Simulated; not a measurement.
# The cost of calculations on Ga64P63Se

The system is a supercell of composition Ga64P63Se. A run at the HSE06 level (128 atoms, 1×1×1 shifted k mesh) took 4.5 min, on one NVIDIA H100 GPU and 4 threads of an AMD EPYC 7R13 (Zen 3), building on an earlier run.

Cell: 128 atoms, edges of 15.420 Å, angles of 60°, 20.25 Å³ per atom. Single points with forces, run with an electronic-structure code. Settings: spin-polarised; total moment held. Each one ran with one NVIDIA H100 GPU and 4 threads of an AMD EPYC 7R13 (Zen 3).

| Method | Basis | k mesh | Gap (eV) | Largest force (eV/Å) | Net moment (μB) | Wall time | Notes |
| --- | --- | --- | --- | --- | --- | --- | --- |
| PBE | PAW (an earlier set), 420 eV | 2×2×2 shifted | none | 0.085 | 1.00 | 93 s | started from an earlier run; also populations, field gradients and analysis of states |
| r²SCAN | PAW (an earlier set), 500 eV | 2×2×2 shifted | none | 0.076 | 1.00 | 53 s |  |
| HSE06 | PAW (an earlier set), 420 eV | 1×1×1 shifted | – | 0.059 | – | 4.5 min | started from an earlier run; also populations, field gradients and analysis of states |

No ratio to PBE is drawn for r²SCAN or HSE06, since the runs differ in settings. At one k point in this cell, the results of HSE06 may be off.

Each time is the wall time of a single run on a shared host, where other jobs can slow it. Other jobs may have used the GPU too. The program was a development build of December 2026, and later builds may differ in speed. With spin, its times can include a search for a lower state. Results belong to these settings; their convergence is not shown here.
